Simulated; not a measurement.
# C2H5BO: results and run times by method

C2H5BO (SMILES CC=BO) has 9 atoms, and is taken here as neutral and with spin multiplicity 1. A run at the CCSD(T)/def2-TZVPP level (194 basis functions) finished in 35 s, on 2 threads of an Intel Xeon Platinum 8223CL.

Neighbour distances include: B–O 1.32 Å, C–C 1.50 Å, B–C 1.39 Å, O–H 0.96 Å. Single points, computed with an electronic-structure code. Settings: def2-TZVPP (194 functions). Each one ran with 2 threads of an Intel Xeon Platinum 8223CL.

| Method | Energy (hartree) | Correlation energy (hartree) | HOMO–LUMO gap (eV) | Wall time | Notes |
| --- | --- | --- | --- | --- | --- |
| PBE-D4 | −179.12839 | – | – | 1.6 s |  |
| r²SCAN-D4 | −179.25128 | – | – | 2.7 s |  |
| B3LYP-D4 | −179.37605 | – | – | 2.3 s |  |
| PBE0-D4 | −179.14399 | – | 5.72 | 2.1 s |  |
| ωB97M-V | −179.27839 | – | – | 6.0 s |  |
| CCSD(T) | −178.98077 | −0.72416 | – | 35 s | 4 frozen orbitals |

At the same numerical settings on the same kind of machine, r²SCAN-D4 took about 1.7 times as long as PBE-D4, ωB97M-V about 3.9 times and CCSD(T) about 22 times.

The CCSD(T) run was launched with `dft run in.yaml --threads 2 --pin off --events-out ev --progress --plain --max-ram 4352MiB`.

Times are wall-clock times, each measured once on a host shared with other jobs, which makes it rough. The program was a development build of December 2026, and later builds may differ in speed. Unless noted, its times include a search for a lower state from other starts. Results belong to these settings; their convergence is not shown here.
